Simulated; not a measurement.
# CrH8O4F2: results and run times by method

CrH8O4F2 has 15 atoms, and is taken here as neutral and with spin multiplicity 5, which need not be its ground state. A run at the MP2/def2-TZVP level (279 basis functions) finished in 8.0 s, on 4 threads of an Intel Xeon 6975P-C (Granite Rapids), building on an earlier run. Every run below took under ten seconds.

Neighbour distances: Cr–F 1.89 to 1.90 Å, Cr–O 2.04 to 2.05 Å, O–H 0.97 to 1.01 Å. No bond of normal length joins CrH4O2F2, H2O and H2O, which come within 1.58 Å. Single points, run with an electronic-structure code. Settings: unrestricted; no search from other starts. Hardware for each run: 4 threads of an Intel Xeon 6975P-C (Granite Rapids).

| Method | Basis | Energy (hartree) | Correlation energy (hartree) | Wall time | Notes |
| --- | --- | --- | --- | --- | --- |
| PBE-D4 | def2-TZVP (279 functions) | −1549.56655 | – | 3.2 s | started from an earlier run |
| B97M-V | def2-TZVP (279 functions) | −1549.88044 | – | 9.0 s | started from an earlier run |
| r²SCAN-D4 | def2-TZVP (279 functions) | −1550.05831 | – | 6.0 s | started from an earlier run |
| HF | STO-3G (56 functions) | −1528.54280 | – | 0.40 s |  |
| LC-ωPBE | def2-TZVP (279 functions) | −1549.85439 | – | 4.9 s | started from an earlier run |
| PBE0-D4 | def2-TZVP (279 functions) | −1549.58472 | – | 8.0 s | started from an earlier run |
| MP2 | def2-TZVP (279 functions) | −1548.63561 | −1.88947 | 8.0 s | 11 frozen orbitals; started from an earlier run |

No ratio to PBE-D4/def2-TZVP is drawn for the higher levels, because of a start from an earlier run.

The MP2/def2-TZVP run was launched with `dft run in.yaml --threads 4 --pin off --events-out ev --progress --plain --max-ram 8704MiB`.

Times are wall-clock times, each measured once on a shared host, where other jobs can slow it. The times of the program are those of a development build of December 2026. Results belong to these settings; their convergence is not shown here.
